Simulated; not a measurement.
What PBE and CCSDT(Q) cost for CuOCl

CuOCl has 3 atoms, and is taken here as neutral and with spin multiplicity 1. A run at the CCSDT(Q)/def2-SVP level (63 basis functions) needed 5.6 min, on 1 thread of an Arm Neoverse N1. Every run below took under ten minutes.

Neighbour distances: Cu–Cl 2.05 Å, Cu–O 1.68 Å. Single points, computed with an electronic-structure code. Settings: def2-SVP (63 functions). Hardware for each run: 1 thread of an Arm Neoverse N1.

Method         Energy (hartree)  Correlation energy (hartree)  Wall time  Notes
PBE            −2174.94314       –                             55 s       unrestricted
r²SCAN         −2175.37954       –                             2.8 min    unrestricted
HF             −2172.85637       –                             23 s       unrestricted
B3LYP          −2175.49722       –                             49 s       unrestricted
PBE0           −2174.95888       –                             38 s       unrestricted
ωB97M-V        −2175.29269       –                             4.5 min    unrestricted
B2PLYP         −2174.85787       –                             2.6 min    15 frozen orbitals; unrestricted
RPA@PBE        −2173.62110       −0.93667                      77 s       15 frozen orbitals; unrestricted
MRCISD+Q(8,8)  −2173.37626       –                             2.0 min    frozen core
CCSDT(Q)       −2173.39754       −0.69187                      5.6 min    15 frozen orbitals

On like hardware and at like settings, CCSDT(Q) took about 2.8 times as long as MRCISD+Q(8,8). ⟨S²⟩ of the unrestricted determinant reaches 1.02, against 0.00 for a pure spin state. The T1 diagnostic reaches 0.070, so coupled cluster is less dependable here than usual.

The CCSDT(Q) run was launched with:
    dft run in.yaml --threads 1 --pin off --events-out ev --progress --plain --max-ram 2393MiB

Times are wall-clock times, each measured once on a shared host, where other jobs can slow it. The program was a development build of December 2026, and later builds may differ in speed. Unless noted, its times include a search for a lower state from other starts. Results belong to these settings; their convergence is not shown here.
